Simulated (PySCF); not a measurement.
# How long does PBE0 take for C2H7CaN?

C2H7CaN has 11 atoms, and is taken here with a charge of +2 and with spin multiplicity 1. A run at the PBE0-D3(BJ)/def2-TZVP level (171 basis functions) needed 4.8 s in PySCF, on 1 thread of an Arm Neoverse V2. Every run below took under a minute.

Neighbour distances include: Ca–N 2.27 Å, Ca–C 2.93 Å, C–N 1.48 Å, N–H 1.03 Å. Single points, run with PySCF 2.14.0 (with in-house routines). Settings: def2-TZVP (171 functions); density fitting. Hardware for each run: 1 thread of an Arm Neoverse V2.
- PBE-D3(BJ): 11 s; energy −811.82986 hartree, HOMO–LUMO gap 4.13 eV
- M06-L: 17 s; energy −812.20877 hartree, HOMO–LUMO gap 5.00 eV
- PBE0-D3(BJ): 4.8 s; energy −811.89729 hartree, HOMO–LUMO gap 6.23 eV

With matching settings and hardware, PBE0-D3(BJ) took about 0.46 times as long as PBE-D3(BJ). A ratio under one can come from fewer iterations or a quieter host. No ratio to PBE-D3(BJ) is drawn for M06-L, since the runs differ in settings.

Each time is the wall time of a single run on a shared host, where other jobs can slow it. The results hold for the settings shown, and need not be converged.
